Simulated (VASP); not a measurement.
# Timings for Pt9: PBE, r²SCAN and more

The system is a slab of composition Pt9. A run at the r²SCAN level (9 atoms, 10×14×1 k mesh) finished in 47 min in VASP, with 1 MPI rank on an Intel Xeon.

Cell: 9 atoms, edges of 3.920, 2.772 and 26.087 Å, angles of 90°. Single points with forces and stress, computed with VASP 6.6.1. Settings: a 10×14×1 k mesh; no spin polarisation.

| Method | Basis | Gap (eV) | Largest force (eV/Å) | Wall time | Hardware |
| --- | --- | --- | --- | --- | --- |
| LDA | PAW (Pt), 400 eV | none | 0.901 | 11 min | 1 MPI rank, Intel Xeon (Emerald Rapids) |
| PBE | PAW (Pt), 400 eV | none | 0.028 | 11 min | 1 MPI rank, Intel Xeon (Emerald Rapids) |
| r²SCAN | PAW (Pt), 440 eV | none | 0.335 | 47 min | 1 MPI rank, Intel Xeon |

No ratio to PBE is drawn for r²SCAN, since the runs differ in hardware and settings. The time of r²SCAN includes a first step with PBE, which took 13 min.

Each step of the r²SCAN run was launched with `mpirun -np 1 vasp_std > vasp.out`.

Times are wall-clock times, each measured once on a shared host, where other jobs can slow it. The results hold for the settings shown, and need not be converged.
